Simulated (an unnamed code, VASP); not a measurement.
# Hf3Pb2 at 2 levels of theory: results, times and hardware

The system is a crystal of composition Hf3Pb2. A relaxation of cell and atoms at the r²SCAN level (10 atoms, 12×12×2 k mesh) took 4.6 min in the unnamed code, on 2 threads of a virtual AMD Turin (Zen 5).

Starting cell: 10 atoms, space group P6_3/mmc, edges of 3.223, 3.223 and 26.369 Å, angles of 90°, 90° and 120°, 23.72 Å³ per atom. Relaxation of cell and atoms, run with the unnamed code. Settings: plane waves to 500 eV with PAW; a 12×12×2 k mesh; no spin polarisation. r²SCAN took 4.6 min on 2 threads of a virtual AMD Turin (Zen 5). Result: relaxed volume 23.76 Å³/atom, no gap.

Starting cell: 10 atoms, space group P6_3/mmc, edges of 3.188, 3.188 and 26.184 Å, angles of 90°, 90° and 120°, 23.04 Å³ per atom. Relaxation of cell and atoms, run with VASP 6.6.1. Settings: plane waves to 500 eV with PAW (Hf_pv, Pb_d); a 12×12×2 k mesh; no spin polarisation; PBEsol with 1 MPI rank on an AMD EPYC (Zen 5). Result: relaxed volume 23.09 Å³/atom, no gap.

The r²SCAN run was launched with `dft run input.yaml --threads 2 --pin off --max-ram 5120MiB --backend cpu --events-out ev --progress --plain --runs-dir out`.

Times are wall-clock times, each measured once on a shared host, where other jobs can slow it. The times of the unnamed code are those of a development build of December 2026. Results belong to these settings; their convergence is not shown here.
